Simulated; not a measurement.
How long does CCSD(T) take for C4H6Cl2N2Ni?

C4H6Cl2N2Ni has 15 atoms, and is taken here as neutral and with spin multiplicity 1. A run at the CCSD(T)/def2-SVP level (181 basis functions) took 58 s, on 4 threads of an Intel Xeon 6975P-C (Granite Rapids), building on an earlier run.

Neighbour distances include: Ni–Cl 2.20 Å, Ni–N 1.84 Å, C–N 1.15 Å, C–C 1.45 Å. Single points, run with an electronic-structure code. Settings: no search from other starts. Each run used 4 threads of an Intel Xeon 6975P-C (Granite Rapids).

Method             Basis                      Energy (hartree)  Correlation energy (hartree)  HOMO–LUMO gap (eV)  Dipole (D)  Wall time  Notes
BLYP-D4            def2-TZVP (341 functions)  −2694.55202       –                             1.29                –           4.6 s      started from an earlier run
PBE-D4             def2-TZVP (341 functions)  −2693.59321       –                             1.23                –           3.3 s      started from an earlier run
r²SCAN-D3(BJ)-ATM  STO-3G (72 functions)      −2663.85645       –                             –                   0.52        8.5 s      also forces
B3LYP-D4           def2-TZVP (341 functions)  −2694.60887       –                             3.97                –           7.5 s      started from an earlier run
BHLYP-D4           def2-TZVP (341 functions)  −2694.28418       –                             8.20                –           12 s       started from an earlier run
PBE0-D4            def2-TZVP (341 functions)  −2693.64771       –                             4.63                –           8.5 s      started from an earlier run
PBE-QIDH           def2-TZVP (341 functions)  −2693.22702       –                             –                   –           14 s       21 frozen orbitals; started from an earlier run
MP2                def2-TZVP (341 functions)  −2691.91575       −2.01045                      –                   –           17 s       21 frozen orbitals; started from an earlier run
RPA@PBE            def2-TZVP (341 functions)  −2692.81811       −3.15226                      –                   –           14 s       21 frozen orbitals; started from an earlier run
CCSD(T)            def2-SVP (181 functions)   −2690.70133       −1.61878                      –                   –           58 s       21 frozen orbitals; started from an earlier run

No ratio to PBE-D4/def2-TZVP is drawn for the higher levels, because of different settings or a start from an earlier run.

The CCSD(T)/def2-SVP run was launched with:
    dft run in.yaml --threads 4 --pin off --events-out ev --progress --plain --max-ram 8704MiB

Each time is the wall time of a single run on a shared host, where other jobs can slow it. The program was a development build of December 2026, and later builds may differ in speed. Results belong to these settings; their convergence is not shown here.
